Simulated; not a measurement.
# How long does r²SCAN take for MgSnOBrF?

MgSnOBrF (SMILES [F][Sn][O][Mg][Br]) has 5 atoms, and is taken here as neutral and with spin multiplicity 1. A run at the r²SCAN-D4/def2-SVP level (104 basis functions) needed 1.8 s, on 2 threads of an Arm Neoverse V2. Every run below took under ten seconds.

Neighbour distances: Sn–F 2.09 Å, Sn–O 1.95 Å, Mg–Br 2.31 Å, Mg–O 1.77 Å. Single points, computed with an electronic-structure code. Each one ran with 2 threads of an Arm Neoverse V2.

| Method | Basis | Energy (hartree) | Wall time | Notes |
| --- | --- | --- | --- | --- |
| r²SCAN-D4 | def2-SVP (104 functions) | −3163.22169 | 1.8 s | no search from other starts; core potential |
| HF | STO-3G (64 functions) | −8877.04995 | 0.58 s |  |

No cost ratio is given, since the runs differ in settings.

The r²SCAN-D4/def2-SVP run was launched with `dft run input.yaml --threads 2 --pin off --max-ram 4350MiB --events-out events.jsonl --progress --plain --runs-dir runs`.

Each time is the wall time of a single run on a host shared with other jobs, which makes it rough. The times of the program are those of a development build of December 2026. Unless noted, its times include a search for a lower state from other starts. Results belong to these settings; their convergence is not shown here.
